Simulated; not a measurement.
What PBE and RPA@PBE cost for Pd3Au2

Pd3Au2 has 5 atoms, and is taken here with a charge of +1 and with spin multiplicity 2. A run at the RPA@PBE/def2-TZVP level (200 basis functions) needed 27 s, on 4 threads of an Arm Neoverse V1, building on an earlier run.

Neighbour distances: Au–Au 2.70 Å, Pd–Au 2.62 to 2.85 Å, Pd–Pd 2.57 to 2.66 Å. Single points, run with an electronic-structure code. Settings: def2-TZVP (200 functions); unrestricted; no search from other starts; core potential; started from an earlier run. Each run used 4 threads of an Arm Neoverse V1.

Method      Energy (hartree)  Correlation energy (hartree)  Wall time  Notes
BLYP-D4     −654.97705        –                             14 s
PBE-D4      −655.22634        –                             11 s       also forces
r²SCAN-D4   −655.31384        –                             23 s
PBE0-D4     −655.00895        –                             29 s
r²SCANh-D4  −655.19432        –                             35 s
PBE-QIDH    −654.22264        –                             43 s       no frozen orbitals
MP2         −652.83670        −2.28492                      34 s       no frozen orbitals
RPA@PBE     −653.41862        −3.07735                      27 s       no frozen orbitals

No ratio to PBE-D4 is drawn for the higher levels, since the runs differ in settings. ⟨S²⟩ of the unrestricted determinant reaches 1.59, against 0.75 for a pure spin state.

The RPA@PBE run was launched with:
    dft run in.yaml --threads 4 --pin off --events-out ev --progress --plain --max-ram 4787MiB

Times are wall-clock times, each measured once on a shared host, where other jobs can slow it. The times of the program are those of a development build of December 2026. The results hold for the settings shown, and need not be converged.
